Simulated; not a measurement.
# Li2H at 3 levels of theory: results, times and hardware

Li2H has 3 atoms, and is taken here with a charge of +1 and with spin multiplicity 3, which need not be its ground state. A run at the PBE0-D4/def2-TZVP level (34 basis functions) finished in 0.15 s, on 4 threads of an Intel Xeon 6975P-C (Granite Rapids). Every run below took under ten seconds.

Neighbour distances: Li–Li 2.60 Å, Li–H 1.70 Å. Single points, run with an electronic-structure code. Settings: def2-TZVP (34 functions); unrestricted; no search from other starts. Each one ran with 4 threads of an Intel Xeon 6975P-C (Granite Rapids).
- PBE-D4 (started from an earlier run): 0.15 s; energy −15.19525 hartree
- r²SCAN-D4 (started from an earlier run): 0.30 s; energy −15.23715 hartree
- PBE0-D4: 0.15 s; energy −15.20676 hartree

No ratio to PBE-D4 is drawn for r²SCAN-D4 or PBE0-D4, because of different settings or a start from an earlier run.

The PBE0-D4 run was launched with `dft run in.yaml --threads 4 --pin off --events-out ev --progress --plain --max-ram 3916MiB`.

Each time is the wall time of a single run on a host shared with other jobs, which makes it rough. The program was a development build of December 2026, and later builds may differ in speed. Results belong to these settings; their convergence is not shown here.
